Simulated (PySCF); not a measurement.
# C2HF2O3 at 2 levels of theory: results, times and hardware

C2HF2O3 (SMILES O=C([O-])OC(F)F) has 8 atoms, and is taken here with a charge of −1 and with spin multiplicity 1. An NMR calculation at the PBE0/pcSseg-1 level (124 basis functions) needed 9.4 s in PySCF, on 1 thread of an Arm Neoverse V2.

Neighbour distances: C–F 1.39 to 1.40 Å, C–O 1.19 to 1.67 Å, C–H 1.11 Å. NMR calculations, computed with PySCF 2.14.0 (with in-house routines). Settings: density fitting. Each run used 1 thread of an Arm Neoverse V2.

| Method | Basis | Mean C shielding (ppm) | Mean H shielding (ppm) | HOMO–LUMO gap (eV) | Wall time | Notes |
| --- | --- | --- | --- | --- | --- | --- |
| PBE0 | pcSseg-1 (124 functions) | 51.3 | 24.95 | 10.07 | 9.4 s | also field gradients and fields on a grid |
| X3LYP | def2-SVPD (163 functions) | 63.4 | 24.53 | 8.29 | 6.8 s | continuum solvent, acetone |

No cost ratio is given, since the runs differ in settings.

Times are wall-clock times, each measured once on a shared host, where other jobs can slow it. Results belong to these settings; their convergence is not shown here.
